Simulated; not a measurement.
# Li2Br2: results and run times by method

Li2Br2 has 4 atoms, and is taken here as neutral and with spin multiplicity 1. A run at the CCSD(T)/6-31G* level (100 basis functions) took 30 s, on 1 thread of an Intel Xeon at 2.5 GHz (Skylake/Cascade Lake).

Neighbour distances: Li–Br 2.22 to 2.44 Å. Single points, run with an electronic-structure code. Settings: 6-31G* (100 functions). Hardware for each run: 1 thread of an Intel Xeon at 2.5 GHz (Skylake/Cascade Lake).

| Method | Energy (hartree) | Correlation energy (hartree) | Wall time | Notes |
| --- | --- | --- | --- | --- |
| PBE-D4 | −5162.10667 | – | 4.8 s |  |
| B97M-V | −5162.03222 | – | 18 s |  |
| HF | −5159.30815 | – | 4.5 s |  |
| B3LYP-D4 | −5163.00461 | – | 8.4 s |  |
| HSE06-D4 | −5162.30248 | – | 9.0 s |  |
| ωB97M-V | −5162.62601 | – | 28 s |  |
| B2PLYP | −5162.11807 | – | 14 s | 18 frozen orbitals |
| MP2 | −5159.85315 | −0.54500 | 5.4 s | 18 frozen orbitals |
| RPA@PBE | −5160.03174 | −0.75018 | 14 s | 18 frozen orbitals |
| CCSD(T) | −5159.85870 | −0.55055 | 30 s | 18 frozen orbitals |

At the same numerical settings on the same kind of machine, ωB97M-V took about 5.8 times as long as PBE-D4, B2PLYP about 3.0 times and MP2 about 1.1 times. No ratio to PBE-D4 is drawn for RPA@PBE or CCSD(T), because of different settings or searches for a lower state. MP2 gives 99 % of the correlation energy of CCSD(T).

The CCSD(T) run was launched with `dft run molecule.yaml --threads 1 --pin off --max-ram 2610MiB --events-out events.jsonl --progress --plain --runs-dir runs`.

Each time is the wall time of a single run on a host shared with other jobs, which makes it rough. The program was a development build of December 2026, and later builds may differ in speed. Unless noted, its times include a search for a lower state from other starts. Results belong to these settings; their convergence is not shown here.
